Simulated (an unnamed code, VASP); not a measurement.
# How long does r²SCAN take for Be2TaN3?

The system is a crystal of composition Be2TaN3. A relaxation of cell and atoms at the r²SCAN+rVV10 level (6 atoms, 12×12×4 k mesh) finished in 96 min in VASP, with 1 MPI rank on an Intel Xeon.

Starting cell: 6 atoms, space group P3m1, edges of 3.101, 3.101 and 7.379 Å, angles of 90°, 90° and 120°, 10.24 Å³ per atom. Relaxation of cell and atoms, computed with VASP 6.6.1. Settings: plane waves to 660 eV with PAW (Be, N, Ta_pv); a 12×12×4 k mesh; no spin polarisation. r²SCAN+rVV10 took 96 min with 1 MPI rank on an Intel Xeon. Result: relaxed volume 10.44 Å³/atom, no gap.

The time of r²SCAN+rVV10 includes a first relaxation with PBE, which took 24 min.

Starting cell: 6 atoms, space group P3m1, edges of 2.993, 2.993 and 7.275 Å, angles of 90°, 90° and 120°, 9.41 Å³ per atom. Relaxation of cell and atoms, run with the unnamed code. Further output: fields on a grid. Settings: plane waves to 420 eV with PAW; a 9×9×4 k mesh; no spin polarisation; PBEsol. Result: relaxed volume 10.24 Å³/atom, no gap.

Each step of the r²SCAN+rVV10 run was launched with `mpirun -np 1 vasp_std > vasp.out`.

Each time is the wall time of a single run on a shared host, where other jobs can slow it. The unnamed code was a development build of December 2026. Results belong to these settings; their convergence is not shown here.
